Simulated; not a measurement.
# How long does MP2 take for GaGeH5?

GaGeH5 has 7 atoms, and is taken here with a charge of +1 and with spin multiplicity 2. A run at the MP2/def2-TZVP level (126 basis functions) took 5.1 s, on 1 thread of an Arm Neoverse V1. Every run below took under a minute.

Neighbour distances: Ga–Ge 2.78 Å, Ge–H 1.52 to 1.53 Å, Ga–H 1.54 Å. Single points, run with an electronic-structure code. Settings: def2-TZVP (126 functions); unrestricted. Hardware for each run: 1 thread of an Arm Neoverse V1.

| Method | Energy (hartree) | Correlation energy (hartree) | Wall time | Notes |
| --- | --- | --- | --- | --- |
| PBE | −4003.89775 | – | 5.7 s |  |
| r²SCAN | −4004.49358 | – | 16 s |  |
| HF | −4001.21663 | – | 4.5 s |  |
| B3LYP | −4004.62187 | – | 9.3 s |  |
| MP2 | −4001.66747 | −0.45085 | 5.1 s | 18 frozen orbitals |

No ratio to PBE is drawn for r²SCAN, B3LYP or MP2, because of searches for a lower state.

The MP2 run was launched with `dft run job.yaml --threads 1 --pin off --max-ram 3480MiB --events-out events.jsonl --progress --plain --runs-dir runs`.

Each time is the wall time of a single run on a shared host, where other jobs can slow it. The times of the program are those of a development build of December 2026. Unless noted, its times include a search for a lower state from other starts. Results belong to these settings; their convergence is not shown here.
